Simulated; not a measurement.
# The cost of calculations on C2H2LiN

C2H2LiN has 6 atoms, and is taken here as neutral and with spin multiplicity 1. A run at the r²SCAN-D4/def2-SVP level (61 basis functions) finished in 1.9 s, on 2 threads of an Intel Xeon at 2.5 GHz (Skylake/Cascade Lake). Every run below took under ten seconds.

Neighbour distances: C–N 1.16 Å, C–C 1.40 Å, Li–C 2.00 to 2.13 Å, C–H 1.09 Å. Single points, run with an electronic-structure code. Hardware for each run: 2 threads of an Intel Xeon at 2.5 GHz (Skylake/Cascade Lake).
- r²SCAN-D4 (def2-SVP, 61 functions; no search from other starts): 1.9 s; energy −139.47842 hartree
- HF (STO-3G, 22 functions): 0.27 s; energy −136.99143 hartree

No ratio is drawn from the two times, since the runs differ in settings.

The r²SCAN-D4/def2-SVP run was launched with `dft run input.yaml --threads 2 --pin off --max-ram 4350MiB --events-out events.jsonl --progress --plain --runs-dir runs`.

Each time is the wall time of a single run on a host shared with other jobs, which makes it rough. The program was a development build of December 2026, and later builds may differ in speed. Unless noted, its times include a search for a lower state from other starts. Results belong to these settings; their convergence is not shown here.
